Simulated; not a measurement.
# How long does HSE06 take for CH3F3SSn?

CH3F3SSn has 9 atoms, and is taken here with a charge of +1 and with spin multiplicity 2. A run at the HSE06/x2c-TZVPPall level (268 basis functions) finished in 11 s, on 4 threads of an Intel Xeon Platinum 8259CL (Cascade Lake). Every run below took under a minute.

Neighbour distances: Sn–S 2.34 Å, Sn–F 1.89 to 1.90 Å, C–S 1.82 Å, C–H 1.09 Å. Single point with forces, run with an electronic-structure code. Settings: x2c-TZVPPall (268 functions); restricted open-shell; no search from other starts. HSE06 took 11 s on 4 threads of an Intel Xeon Platinum 8259CL (Cascade Lake). Result: energy −6914.74243 hartree.

Another geometry was used too. Neighbour distances: Sn–S 2.37 Å, Sn–F 1.91 to 1.92 Å, C–S 1.83 Å, C–H 1.10 Å. Single point, run with an electronic-structure code. Settings: def2-SVPD (172 functions); unrestricted; core potential. PBE0 took 8.7 s on 2 threads of an AMD EPYC 9B14 (Zen 4). Result: energy −950.82437 hartree.

The HSE06/x2c-TZVPPall run was launched with `dft run in.yaml --threads 4 --pin off --events-out ev --progress --plain --max-ram 11315MiB`.

Each time is the wall time of a single run on a host shared with other jobs, which makes it rough. The times of the program are those of a development build of December 2026. Unless noted, its times include a search for a lower state from other starts. Results belong to these settings; their convergence is not shown here.
